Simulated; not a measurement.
# Timings for TiWTlO5F: PBE and r²SCAN

The system is a crystal of composition TiWTlO5F. A run at the r²SCAN level (18 atoms, 4×4×4 k mesh) finished in 2.6 min, on 1 thread of an Arm Neoverse V1. Every run below took under five minutes.

Cell: 18 atoms, space group Ima2, edges of 7.336 Å, angles of 119.7°, 91.4° and 118.7°, 15.69 Å³ per atom. Single points with forces, stress, populations and field gradients, computed with an electronic-structure code. Settings: a 4×4×4 k mesh; no spin polarisation. Hardware for each run: 1 thread of an Arm Neoverse V1.

| Method | Basis | Gap (eV) | Pressure (GPa) | Largest force (eV/Å) | Wall time |
| --- | --- | --- | --- | --- | --- |
| PBE | PAW, 420 eV | 2.71 | −2.9 | 0.972 | 79 s |
| r²SCAN | PAW, 500 eV | 3.02 | −7.1 | 1.355 | 2.6 min |

No ratio is drawn from the two times, since the runs differ in settings. The forces show that the atoms are well away from equilibrium.

The r²SCAN run was launched with `dft run input.yaml --threads 1 --pin off --max-ram 2560MiB --backend cpu --events-out ev --progress --plain --runs-dir out`.

Each time is the wall time of a single run on a shared host, where other jobs can slow it. The program was a development build of December 2026, and later builds may differ in speed. Gaps are read on the k mesh, which can miss the band edges. Results belong to these settings; their convergence is not shown here.
